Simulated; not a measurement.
# C2H9BO4 at 11 levels of theory: results, times and hardware

C2H9BO4 has 16 atoms, and is taken here as neutral and with spin multiplicity 1. A run at the CCSD(T)/def2-SVP level (143 basis functions) needed 11 s, on 4 threads of an Intel Xeon 6975P-C (Granite Rapids). Every run below took under a minute.

Neighbour distances: C–O 1.40 Å, B–O 1.37 Å, O–H 0.96 Å, C–H 1.09 to 1.10 Å. No bond of normal length joins C2H6O and BH3O3, which come within 2.79 Å. Single points, run with an electronic-structure code. Each one ran with 4 threads of an Intel Xeon 6975P-C (Granite Rapids).

| Method | Basis | Energy (hartree) | Correlation energy (hartree) | HOMO–LUMO gap (eV) | Dipole (D) | Wall time | Notes |
| --- | --- | --- | --- | --- | --- | --- | --- |
| BLYP-D4 | def2-TZVPP (343 functions) | −407.61126 | – | 5.63 | – | 1.9 s |  |
| revPBE-D4 | def2-TZVPP (343 functions) | −407.59185 | – | 5.78 | – | 1.9 s |  |
| B97M-V | def2-TZVPP (343 functions) | −407.62017 | – | 6.42 | – | 6.0 s |  |
| r²SCAN-D4 | def2-TZVPP (343 functions) | −407.48848 | – | 6.72 | 1.38 | 3.5 s | also forces |
| CAM-B3LYP-D4 | def2-TZVPP (343 functions) | −407.55829 | – | 10.39 | – | 3.3 s |  |
| HSE06-D4 | def2-TZVPP (343 functions) | −407.23106 | – | 7.40 | – | 3.1 s |  |
| PBE0-D4 | def2-TZVPP (343 functions) | −407.25176 | – | 8.17 | – | 2.8 s |  |
| B2PLYP | def2-TZVPP (343 functions) | −407.40757 | – | – | – | 6.0 s | 7 frozen orbitals |
| MP2 | def2-TZVPP (343 functions) | −406.86189 | −1.41619 | – | – | 4.5 s | 7 frozen orbitals |
| RPA@PBE | def2-TZVPP (343 functions) | −407.60080 | −2.23168 | – | – | 7.0 s | 7 frozen orbitals |
| CCSD(T) | def2-SVP (143 functions) | −406.16308 | −1.20345 | – | – | 11 s | 7 frozen orbitals |

At the same numerical settings on the same kind of machine, B2PLYP/def2-TZVPP took about 3.2 times as long as BLYP-D4/def2-TZVPP, MP2/def2-TZVPP about 2.4 times and RPA@PBE/def2-TZVPP about 3.7 times. No ratio to BLYP-D4/def2-TZVPP is drawn for r²SCAN-D4/def2-TZVPP or CCSD(T)/def2-SVP, since the runs differ in settings.

The CCSD(T)/def2-SVP run was launched with `dft run in.yaml --threads 4 --pin off --events-out ev --progress --plain --max-ram 11315MiB`.

Times are wall-clock times, each measured once on a shared host, where other jobs can slow it. The program was a development build of December 2026, and later builds may differ in speed. Unless noted, its times include a search for a lower state from other starts. The results hold for the settings shown, and need not be converged.
